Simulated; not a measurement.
# What PBE and PBE0 cost for VH4

VH4 has 5 atoms, and is taken here with a charge of −1 and with spin multiplicity 1. A run at the PBE0-D4/def2-TZVPD level (84 basis functions) took 2.3 s, on 4 threads of an Arm Neoverse V2.

Neighbour distances: V–H 1.63 Å. Single points, computed with an electronic-structure code. Settings: def2-TZVPD (84 functions); no search from other starts. Each one ran with 4 threads of an Arm Neoverse V2.
- PBE-D4 (started from an earlier run): 0.50 s; energy −946.04250 hartree
- r²SCAN-D4 (started from an earlier run): 1.4 s; energy −946.23368 hartree
- PBE0-D4: 2.3 s; energy −946.04711 hartree, HOMO–LUMO gap 2.68 eV

No ratio to PBE-D4 is drawn for r²SCAN-D4 or PBE0-D4, because of different settings or a start from an earlier run. The highest filled level lies above zero in at least one run, where the extra charge is then held only by the finite basis.

The PBE0-D4 run was launched with `dft run in.yaml --threads 4 --pin off --events-out ev --progress --plain --max-ram 3916MiB`.

Times are wall-clock times, each measured once on a host shared with other jobs, which makes it rough. The times of the program are those of a development build of December 2026. Results belong to these settings; their convergence is not shown here.
